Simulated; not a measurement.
# C2H6GeO: results and run times by method

C2H6GeO (SMILES C=[CH][GeH2][OH]) has 10 atoms, and is taken here as neutral and with spin multiplicity 1. A run at the CCSD(T)/def2-TZVPP level (225 basis functions) needed 1.8 min, on 4 threads of an Arm Neoverse V2. Every run below took under five minutes.

Neighbour distances include: Ge–O 1.79 Å, Ge–C 1.94 Å, C–C 1.33 Å, Ge–H 1.54 Å. Single points, computed with an electronic-structure code. Hardware for each run: 4 threads of an Arm Neoverse V2.

| Method | Basis | Energy (hartree) | Correlation energy (hartree) | HOMO–LUMO gap (eV) | Dipole (D) | Wall time | Notes |
| --- | --- | --- | --- | --- | --- | --- | --- |
| PBE-D4 | def2-TZVPP (225 functions) | −2231.60108 | – | 5.32 | 1.59 | 1.9 s | also forces |
| r²SCAN-D4 | def2-TZVPP (225 functions) | −2232.00966 | – | 5.84 | 1.65 | 3.7 s | also forces |
| B3LYP-D4 | def2-TZVPP (225 functions) | −2232.16948 | – | 7.13 | 1.69 | 3.4 s | also forces |
| PBE0-D4 | def2-TZVPP (225 functions) | −2231.66640 | – | 7.59 | – | 2.3 s |  |
| ωB97X-V | def2-TZVPP (225 functions) | −2231.86574 | – | 12.17 | – | 6.0 s |  |
| B2PLYP | def2-TZVPP (225 functions) | −2231.61451 | – | – | – | 4.0 s | 12 frozen orbitals |
| MP2 | def2-QZVPP (440 functions) | −2230.70108 | −1.13139 | – | – | 17 s | 12 frozen orbitals |
| CCSD(T) | def2-TZVPP (225 functions) | −2230.40910 | −0.88866 | – | – | 1.8 min | 12 frozen orbitals |

At the same numerical settings on the same kind of machine, r²SCAN-D4/def2-TZVPP took about 2.0 times as long as PBE-D4/def2-TZVPP, and B3LYP-D4/def2-TZVPP about 1.8 times. No ratio to PBE-D4/def2-TZVPP is drawn for the other higher levels, since the runs differ in settings.

The CCSD(T)/def2-TZVPP run was launched with `dft run in.yaml --threads 4 --pin off --events-out ev --progress --plain --max-ram 10444MiB`.

Each time is the wall time of a single run on a host shared with other jobs, which makes it rough. The program was a development build of December 2026, and later builds may differ in speed. Unless noted, its times include a search for a lower state from other starts. Results belong to these settings; their convergence is not shown here.
